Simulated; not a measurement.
# AgBi at 3 levels of theory: results, times and hardware

The system is a crystal of composition AgBi. A run at the r²SCAN level (2 atoms, 11×11×11 k mesh) finished in 39 s, on 1 thread of an Intel Xeon Platinum 8259CL (Cascade Lake).

Cell: 2 atoms, space group Pm-3m, edges of 3.653 Å, angles of 90°, 24.37 Å³ per atom. Single points with forces and stress, computed with an electronic-structure code. Settings: an 11×11×11 k mesh; no spin polarisation. Each run used 1 thread of an Intel Xeon Platinum 8259CL (Cascade Lake).

| Method | Basis | Gap (eV) | Pressure (GPa) | Wall time | Notes |
| --- | --- | --- | --- | --- | --- |
| LDA | all-electron LAPW | none | −5.1 | 27 s | also bands on a path |
| PBE | all-electron LAPW | none | 1.3 | 31 s | also bands on a path |
| r²SCAN | PAW with unfrozen cores, 260 eV | none | 0.0 | 39 s | also field gradients |

No ratio to PBE is drawn for r²SCAN, since the runs differ in settings.

Starting cell: 2 atoms, space group Pm-3m, edges of 3.413 Å, angles of 90°, 19.88 Å³ per atom. Relaxation of cell and atoms, computed with an electronic-structure code. Further output: fields on a grid. Settings: plane waves to 500 eV with PAW; an 11×11×11 k mesh; no spin polarisation. r²SCAN took 38 s on 1 thread of an Intel Xeon Platinum 8259CL (Cascade Lake). Result: relaxed volume 24.37 Å³/atom, no gap.

The r²SCAN (single point) run was launched with `dft run input.yaml --threads 1 --pin off --max-ram 2048MiB --backend cpu --events-out ev --progress --plain --runs-dir out`.

Each time is the wall time of a single run on a host shared with other jobs, which makes it rough. The program was a development build of December 2026, and later builds may differ in speed. The results hold for the settings shown, and need not be converged.
